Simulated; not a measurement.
# What PBE and PBE0 cost for C6H5Cl3OTi

C6H5Cl3OTi has 16 atoms, and is taken here as neutral and with spin multiplicity 3, which need not be its ground state. A run at the PBE0-D4/def2-TZVP level (403 basis functions) needed 2.1 min, on 4 threads of an Arm Neoverse V2. Every run below took under five minutes.

Neighbour distances include: Ti–Cl 2.20 to 2.21 Å, Ti–C 2.34 to 2.38 Å, C–O 1.21 Å, C–C 1.41 to 1.48 Å. Single points, run with an electronic-structure code. Settings: def2-TZVP (403 functions); unrestricted; no search from other starts. Each one ran with 4 threads of an Arm Neoverse V2.
- PBE-D4 (started from an earlier run): 67 s; energy −2536.10415 hartree
- r²SCAN-D4 (started from an earlier run): 2.4 min; energy −2536.95612 hartree
- PBE0-D4: 2.1 min; energy −2536.22084 hartree

No ratio to PBE-D4 is drawn for r²SCAN-D4 or PBE0-D4, because of different settings or a start from an earlier run.

The PBE0-D4 run was launched with `dft run in.yaml --threads 4 --pin off --events-out ev --progress --plain --max-ram 6963MiB`.

Times are wall-clock times, each measured once on a shared host, where other jobs can slow it. The times of the program are those of a development build of December 2026. The results hold for the settings shown, and need not be converged.
